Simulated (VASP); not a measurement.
UC: results and run times by method

The system is a crystal of composition UC. A run at the r²SCAN level (2 atoms, 11×11×11 k mesh) took 6.0 min in VASP, with 1 MPI rank on an Intel Xeon Platinum 8559C (Emerald Rapids). Every run below took under ten minutes.

Cell: 2 atoms, space group Fm-3m, edges of 3.507 Å, angles of 60°, 15.24 Å³ per atom. Single points with fields on a grid, computed with VASP 6.6.1. Settings: an 11×11×11 k mesh.

Method  Basis               Gap (eV)  Pressure (GPa)  Wall time  Hardware                                                Notes
PBE     PAW (C, U), 600 eV  none      −3.4            54 s       1 MPI rank, AMD EPYC 7R13 (Zen 3)                       no spin polarisation
r²SCAN  PAW (C, U), 800 eV  none      −2.5            6.0 min    1 MPI rank, Intel Xeon Platinum 8559C (Emerald Rapids)  spin-polarised; also populations

No cost ratio is given, since the runs differ in hardware and settings. The time of r²SCAN includes a first step with PBE, which took 92 s. A busy host probably lengthened the run of PBE.

Each step of the r²SCAN run was launched with:
    mpirun -np 1 vasp_std > vasp.out

Times are wall-clock times, each measured once on a host shared with other jobs, which makes it rough. Some runs may not have reached the lowest state. Results belong to these settings; their convergence is not shown here.
